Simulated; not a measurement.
# What PBE and CCSD(T) cost for AlH3O3

AlH3O3 has 7 atoms, and is taken here as neutral and with spin multiplicity 3, which need not be its ground state. A run at the CCSD(T)/def2-TZVP level (148 basis functions) finished in 1.7 min, on 2 threads of an Arm Neoverse V2.

Neighbour distances: Al–O 1.69 Å, O–H 0.96 Å. Single points, computed with an electronic-structure code. Settings: def2-TZVP (148 functions); unrestricted; no search from other starts. Each run used 4 threads of an Arm Neoverse V2.
- PBE-D4 (started from an earlier run): 1.6 s; energy −469.60314 hartree
- r²SCAN-D4 (started from an earlier run): 4.1 s; energy −469.82900 hartree
- PBE0-D4: 6.0 s; energy −469.59408 hartree

No ratio to PBE-D4 is drawn for r²SCAN-D4 or PBE0-D4, because of different settings or a start from an earlier run.

Another geometry was used too. Neighbour distances: Al–O 1.72 to 1.86 Å, O–H 0.96 to 0.97 Å. Single point, computed with an electronic-structure code. Settings: def2-TZVP (148 functions); unrestricted. CCSD(T) (8 frozen orbitals) took 1.7 min on 2 threads of an Arm Neoverse V2. Result: energy −469.19770 hartree, correlation energy −0.81170 hartree.

The CCSD(T) run was launched with `dft run input.yaml --threads 2 --pin off --max-ram 5220MiB --events-out events.jsonl --progress --plain --runs-dir runs`.

Each time is the wall time of a single run on a shared host, where other jobs can slow it. The program was a development build of December 2026, and later builds may differ in speed. Unless noted, its times include a search for a lower state from other starts. The results hold for the settings shown, and need not be converged.
